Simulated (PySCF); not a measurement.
C9H12O2S at 2 levels of theory: results, times and hardware

C9H12O2S (SMILES CC(C)S(=O)(=O)c1ccccc1) has 24 atoms, and is taken here as neutral and with spin multiplicity 1. A run at the PBE0/def2-SVP level (232 basis functions) finished in 29 s in PySCF, on 1 thread of an Arm Neoverse V2.

Neighbour distances: S–O 1.44 Å, C–S 1.80 to 1.84 Å, C–C 1.38 to 1.51 Å, C–H 1.08 to 1.09 Å. NMR calculation with field gradients and fields on a grid, run with PySCF 2.14.0 (with in-house routines). Settings: 6-31G* (196 functions); density fitting. B97-2 took 63 s on 1 thread of an Arm Neoverse V2. Result: mean C shielding 103.6 ppm, mean H shielding 28.50 ppm, HOMO–LUMO gap 6.58 eV.

The geometry is the same as above. Single point, run with PySCF 2.14.0 (with in-house routines). Settings: def2-SVP (232 functions); density fitting. PBE0 took 29 s on 1 thread of an Arm Neoverse V2. Result: energy −897.55816 hartree, HOMO–LUMO gap 6.77 eV, dipole 4.87 D.

Each time is the wall time of a single run on a shared host, where other jobs can slow it. The results hold for the settings shown, and need not be converged.
